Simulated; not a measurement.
# The cost of calculations on W23GaS47

The system is a supercell of composition W23GaS47. A run at the HSE06 level (71 atoms, 1×1×1 shifted k mesh) took 2.0 min, on one NVIDIA H100 GPU and 4 threads of an AMD EPYC 7R13 (Zen 3), building on an earlier run.

Cell: 71 atoms, edges of 10.833, 10.833 and 12.165 Å, angles of 90°, 90° and 120°, 17.41 Å³ per atom. Single points with forces, run with an electronic-structure code. Settings: spin-polarised; total moment held. Each one ran with one NVIDIA H100 GPU and 4 threads of an AMD EPYC 7R13 (Zen 3).

| Method | Basis | k mesh | Gap (eV) | Largest force (eV/Å) | Net moment (μB) | Wall time | Notes |
| --- | --- | --- | --- | --- | --- | --- | --- |
| PBE | PAW (an earlier set), 420 eV | 2×2×2 shifted | 0.06 | 0.166 | 1.00 | 28 s | started from an earlier run; also populations, field gradients and analysis of states |
| r²SCAN | PAW (an earlier set), 500 eV | 2×2×2 shifted | 0.26 | 0.310 | 1.00 | 40 s |  |
| HSE06 | PAW (an earlier set), 420 eV | 1×1×1 shifted | – | 0.525 | – | 2.0 min | started from an earlier run; also populations, field gradients and analysis of states |

No ratio to PBE is drawn for r²SCAN or HSE06, since the runs differ in settings. At one k point in this cell, the results of HSE06 may be off.

Each time is the wall time of a single run on a host shared with other jobs, which makes it rough. Other jobs may have used the GPU too. The program was a development build of December 2026, and later builds may differ in speed. With spin, its times can include a search for a lower state. Gaps lie between the cell's highest filled and lowest empty level on the k mesh. Some runs may not have reached the lowest state. Results belong to these settings; their convergence is not shown here.
